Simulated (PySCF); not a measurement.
What PBE and B3LYP cost for B2PNH6

B2PNH6 (SMILES BNBP) has 10 atoms, and is taken here as neutral and with spin multiplicity 1. An NMR calculation at the B3LYP/pcSseg-2 level (235 basis functions) took 15 s in PySCF, on 1 thread of an Arm Neoverse V2.

Neighbour distances include: B–P 1.91 Å, B–N 1.42 Å, P–H 1.42 to 1.43 Å, N–H 1.02 Å. NMR calculations, run with PySCF 2.14.0 (with in-house routines). Settings: pcSseg-2 (235 functions); density fitting. Hardware for each run: 1 thread of an Arm Neoverse V2.

Method     Mean H shielding (ppm)  HOMO–LUMO gap (eV)  Wall time
OPBE       26.05                   4.09                22 s
PBE        26.01                   3.96                21 s
B3LYP      26.44                   5.58                15 s
BHandHLYP  26.64                   8.01                15 s
PBE0       26.19                   5.99                15 s

With matching settings and hardware, PBE0 took about 0.70 times as long as PBE. A ratio under one can come from fewer iterations or a quieter host.

Times are wall-clock times, each measured once on a host shared with other jobs, which makes it rough. The results hold for the settings shown, and need not be converged.
